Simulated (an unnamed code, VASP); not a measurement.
# MoTe2 at 2 levels of theory: results, times and hardware

The system is a periodic cell of composition MoTe2. A relaxation of cell and atoms at the r²SCAN+rVV10 level (6 atoms, 6×6×4 k mesh) needed 1.9 min in the unnamed code, on 2 threads of an AMD EPYC 7R13 (Zen 3).

Starting cell: 6 atoms, edges of 4.388, 4.388 and 9.425 Å, angles of 103.4°, 103.4° and 60.4°, 25.33 Å³ per atom. Relaxation of cell and atoms, computed with the unnamed code. Settings: plane waves to 500 eV with PAW; a 6×6×4 k mesh; no spin polarisation. r²SCAN+rVV10 took 1.9 min on 2 threads of an AMD EPYC 7R13 (Zen 3). Result: relaxed volume 26.05 Å³/atom, no gap.

The cell is the same as at the start above. Single point with forces and stress, run with VASP 6.6.1. Settings: plane waves to 500 eV with PAW (Mo_sv, Te); a 6×6×2 k mesh; no spin polarisation; PBEsol. Result: no gap, pressure 0.1 GPa, largest force 0.012 eV/Å.

A busy host probably lengthened the run of PBEsol.

The r²SCAN+rVV10 run was launched with `dft run input.yaml --threads 2 --pin off --max-ram 20275MiB --backend cpu --events-out ev --progress --plain --runs-dir out`.

Each time is the wall time of a single run on a host shared with other jobs, which makes it rough. The unnamed code was a development build of December 2026, and later builds may differ in speed. The results hold for the settings shown, and need not be converged.
